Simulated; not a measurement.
# CH8AlBSi at 10 levels of theory: results, times and hardware

CH8AlBSi has 12 atoms, and is taken here as neutral and with spin multiplicity 1. A run at the CCSD(T)/def2-TZVPP level (258 basis functions) needed 9.9 min, on 2 threads of an Arm Neoverse V2.

Neighbour distances include: Al–Si 2.60 Å, Si–C 1.85 Å, Al–C 2.03 Å, B–C 1.51 Å. Single points, run with an electronic-structure code. Settings: def2-TZVPP (258 functions). Each one ran with 2 threads of an Arm Neoverse V2.

| Method | Energy (hartree) | Correlation energy (hartree) | HOMO–LUMO gap (eV) | Dipole (D) | Wall time | Notes |
| --- | --- | --- | --- | --- | --- | --- |
| LDA | −596.76821 | – | 5.01 | – | 2.1 s |  |
| revPBE-D4 | −599.59444 | – | 5.21 | – | 3.7 s |  |
| B97M-V | −599.59530 | – | 5.69 | – | 19 s |  |
| r²SCAN-D4 | −599.60780 | – | 5.72 | 1.70 | 9.0 s | also forces |
| HSE06-D4 | −599.36441 | – | 6.37 | – | 6.0 s |  |
| PBE0-D4 | −599.38296 | – | 7.14 | – | 5.5 s |  |
| r²SCANh-D4 | −599.60359 | – | 6.44 | – | 9.5 s |  |
| PBE-QIDH | −599.19358 | – | – | – | 9.5 s | 12 frozen orbitals |
| RPA@PBE | −598.97449 | −0.94599 | – | – | 8.0 s | 12 frozen orbitals |
| CCSD(T) | −598.65728 | −0.57603 | – | – | 9.9 min | 12 frozen orbitals |

On like hardware and at like settings, PBE-QIDH took about 4.4 times as long as LDA, RPA@PBE about 3.7 times and CCSD(T) about 280 times. No ratio to LDA is drawn for r²SCAN-D4, since the runs differ in settings.

The CCSD(T) run was launched with `dft run in.yaml --threads 2 --pin off --events-out ev --progress --plain --max-ram 4352MiB`.

Times are wall-clock times, each measured once on a host shared with other jobs, which makes it rough. The program was a development build of December 2026, and later builds may differ in speed. Unless noted, its times include a search for a lower state from other starts. The results hold for the settings shown, and need not be converged.
